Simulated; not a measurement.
# How long does RPA@PBE take for La7?

La7 has 7 atoms, and is taken here with a charge of −1 and with spin multiplicity 1. A run at the RPA@PBE/def2-TZVPD level (301 basis functions) finished in 2.5 min, on 4 threads of an Intel Xeon Platinum 8375C (Ice Lake), building on an earlier run. Every run below took under five minutes.

Neighbour distances: La–La 3.31 to 4.26 Å. Single points, run with an electronic-structure code. Settings: def2-TZVPD (301 functions); no search from other starts; core potential; started from an earlier run. Hardware for each run: 4 threads of an Intel Xeon Platinum 8375C (Ice Lake).

| Method | Energy (hartree) | Correlation energy (hartree) | HOMO–LUMO gap (eV) | Wall time | Notes |
| --- | --- | --- | --- | --- | --- |
| PBE-D4 | −221.14230 | – | 0.20 | 16 s | also forces |
| r²SCAN-D4 | −221.03521 | – | 0.38 | 27 s |  |
| HF | −217.66246 | – | 3.57 | 98 s |  |
| HSE06-D4 | −220.92480 | – | 0.62 | 20 s |  |
| PBE0-D4 | −220.91916 | – | 1.28 | 20 s |  |
| B2PLYP | −220.32115 | – | – | 38 s | no frozen orbitals |
| MP2 | −219.60078 | −1.93832 | – | 86 s | no frozen orbitals |
| RPA@PBE | −220.16781 | −2.65725 | – | 2.5 min | no frozen orbitals |

No ratio to PBE-D4 is drawn for the higher levels, since the runs differ in settings.

The RPA@PBE run was launched with `dft run in.yaml --threads 4 --pin off --events-out ev --progress --plain --max-ram 4787MiB`.

Times are wall-clock times, each measured once on a shared host, where other jobs can slow it. The times of the program are those of a development build of December 2026. The results hold for the settings shown, and need not be converged.
